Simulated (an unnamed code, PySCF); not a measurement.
# How long does B3LYP take for C5H6F2?

C5H6F2 (SMILES CC1C=CC1(F)F) has 13 atoms, and is taken here as neutral and with spin multiplicity 1. An NMR calculation at the B3LYP/pcSseg-1 level (149 basis functions) needed 13 s in PySCF, on 1 thread of an Arm Neoverse V2.

Neighbour distances: C–F 1.35 Å, C–C 1.34 to 1.56 Å, C–H 1.09 to 1.10 Å. NMR calculations, computed with PySCF 2.14.0 (with in-house routines). Settings: pcSseg-1 (149 functions); density fitting. Hardware for each run: 1 thread of an Arm Neoverse V2.

| Method | Mean C shielding (ppm) | Mean H shielding (ppm) | HOMO–LUMO gap (eV) | Wall time |
| --- | --- | --- | --- | --- |
| BLYP | 75.4 | 28.12 | 5.37 | 18 s |
| KT2 | 88.0 | 27.93 | 5.42 | 19 s |
| B3LYP | 79.7 | 28.11 | 7.15 | 13 s |
| B97-2 | 86.8 | 28.09 | 7.31 | 13 s |
| CAM-B3LYP | 82.0 | 28.04 | 10.15 | 17 s |

With matching settings and hardware, B3LYP took about 0.70 times as long as BLYP. A ratio under one can come from fewer iterations or a quieter host.

Another geometry was used too. Neighbour distances: C–F 1.36 Å, C–C 1.33 to 1.56 Å, C–H 1.07 to 1.09 Å. Single point, run with the unnamed code. Settings: def2-SVP (128 functions); no search from other starts. r²SCAN-D4 result: energy −393.27734 hartree.

The r²SCAN-D4/def2-SVP run was launched with `dft run input.yaml --threads 2 --pin off --max-ram 4350MiB --events-out events.jsonl --progress --plain --runs-dir runs`.

Times are wall-clock times, each measured once on a shared host, where other jobs can slow it. The results hold for the settings shown, and need not be converged.
